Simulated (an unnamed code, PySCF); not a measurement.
# LiHCl at 2 levels of theory: results, times and hardware

LiHCl has 3 atoms, and is taken here with a charge of +1 and with spin multiplicity 1. A run at the PBE0-D4/def2-TZVPD level (72 basis functions) finished in 1.1 s in the unnamed code, on 1 thread of an Arm Neoverse V1.

Neighbour distances: Li–Cl 2.33 Å, Cl–H 1.29 Å. TDDFT calculation with polarisability, run with PySCF 2.14.0 (with in-house routines). Settings: def2-TZVPD (72 functions); density fitting; CAM-B3LYP (6 singlets and 2 triplets). Result: lowest singlet excitation 7.97 eV, HOMO–LUMO gap 11.31 eV.

Another geometry was used too. Neighbour distances: Li–Cl 2.61 Å, Cl–H 1.29 Å. Single point with forces, computed with the unnamed code. Settings: def2-TZVPD (72 functions). PBE0-D4 took 1.1 s on 1 thread of an Arm Neoverse V1. Result: energy −467.95237 hartree.

The PBE0-D4 run was launched with `dft run input.yaml --threads 1 --pin off --max-ram 2560MiB --backend cpu --events-out ev --progress --plain --runs-dir out`.

Each time is the wall time of a single run on a shared host, where other jobs can slow it. The times of the unnamed code are those of a development build of December 2026. Unless noted, its times include a search for a lower state from other starts. Results belong to these settings; their convergence is not shown here.
